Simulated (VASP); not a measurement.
Hf7CoO15: results and run times by method

The system is a supercell of composition Hf7CoO15. A run at the r²SCAN level (23 atoms, 1×1×1 shifted k mesh) took 18 min in VASP, with 1 MPI rank on an Intel Xeon.

Cell: 23 atoms, edges of 7.471, 6.784 and 7.336 Å, angles of 63.8°, 65.7° and 61.7°, 12.35 Å³ per atom. Single points with forces, stress and populations, computed with VASP 6.6.1. Settings: spin-polarised; total moment held.

Method  Basis                       k mesh         Pressure (GPa)  Largest force (eV/Å)  Net moment (μB)  Wall time  Hardware                                 Notes
LDA     PAW (Co, Hf_pv, O), 520 eV  1×1×1 shifted  −16.0           0.549                 1.00             2.5 min    1 MPI rank, AMD EPYC (Zen 5)             symmetry off
PBE     PAW (Co, Hf_pv, O), 520 eV  1×1×1          −3.8            0.427                 1.00             4.9 min    1 MPI rank, Intel Xeon (Emerald Rapids)
r²SCAN  PAW (Co, Hf_pv, O), 580 eV  1×1×1 shifted  −9.3            0.495                 1.00             18 min     1 MPI rank, Intel Xeon                   symmetry off; also fields on a grid

No ratio to PBE is drawn for r²SCAN, since the runs differ in hardware and settings. The time of r²SCAN includes a first step with PBE, which took 4.1 min.

Each step of the r²SCAN run was launched with:
    mpirun -np 1 vasp_std > vasp.out

Times are wall-clock times, each measured once on a host shared with other jobs, which makes it rough. The 1×1×1 mesh is coarse, and a denser one would cost more. The results hold for the settings shown, and need not be converged.
